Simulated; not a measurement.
How long does r²SCAN take for C4H8OSSe?

C4H8OSSe (SMILES COC1[Se]CC1S) has 15 atoms, and is taken here as neutral and with spin multiplicity 1. A run at the r²SCAN-D4/def2-SVP level (160 basis functions) took 2.2 s, on 4 threads of an Arm Neoverse V1. Every run below took under ten seconds.

Neighbour distances include: C–Se 1.98 to 2.05 Å, C–S 1.83 Å, C–O 1.36 to 1.41 Å, C–C 1.52 Å. Single points, computed with an electronic-structure code. Each run used 4 threads of an Arm Neoverse V1.

Method     Basis                     Energy (hartree)  Wall time  Notes
r²SCAN-D4  def2-SVP (160 functions)  −3031.41823       2.2 s      no search from other starts
HF         STO-3G (60 functions)     −2994.83985       0.32 s

No cost ratio is given, since the runs differ in settings.

The r²SCAN-D4/def2-SVP run was launched with:
    dft run input.yaml --threads 4 --pin off --max-ram 7830MiB --events-out events.jsonl --progress --plain --runs-dir runs

Times are wall-clock times, each measured once on a shared host, where other jobs can slow it. The program was a development build of December 2026, and later builds may differ in speed. Unless noted, its times include a search for a lower state from other starts. Results belong to these settings; their convergence is not shown here.
